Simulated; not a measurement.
# How long does r²SCAN take for K2GeAsH3?

K2GeAsH3 has 7 atoms, and is taken here as neutral and with spin multiplicity 1. A run at the r²SCAN-D4/def2-SVP level (127 basis functions) needed 6.9 s, on 2 threads of an Intel Xeon at 2.5 GHz (Skylake/Cascade Lake). Every run below took under ten seconds.

Neighbour distances include: Ge–As 2.25 Å, K–As 3.23 to 3.32 Å, K–Ge 3.38 to 3.42 Å, K–K 3.60 Å. Single points, computed with an electronic-structure code. Each run used 2 threads of an Intel Xeon at 2.5 GHz (Skylake/Cascade Lake).

| Method | Basis | Energy (hartree) | Wall time | Notes |
| --- | --- | --- | --- | --- |
| r²SCAN-D4 | def2-SVP (127 functions) | −5513.73187 | 6.9 s | no search from other starts |
| HF | STO-3G (65 functions) | −5448.86014 | 2.0 s |  |

No ratio is drawn from the two times, since the runs differ in settings.

The r²SCAN-D4/def2-SVP run was launched with `dft run input.yaml --threads 2 --pin off --max-ram 4350MiB --events-out events.jsonl --progress --plain --runs-dir runs`.

Times are wall-clock times, each measured once on a host shared with other jobs, which makes it rough. The program was a development build of December 2026, and later builds may differ in speed. Unless noted, its times include a search for a lower state from other starts. The results hold for the settings shown, and need not be converged.
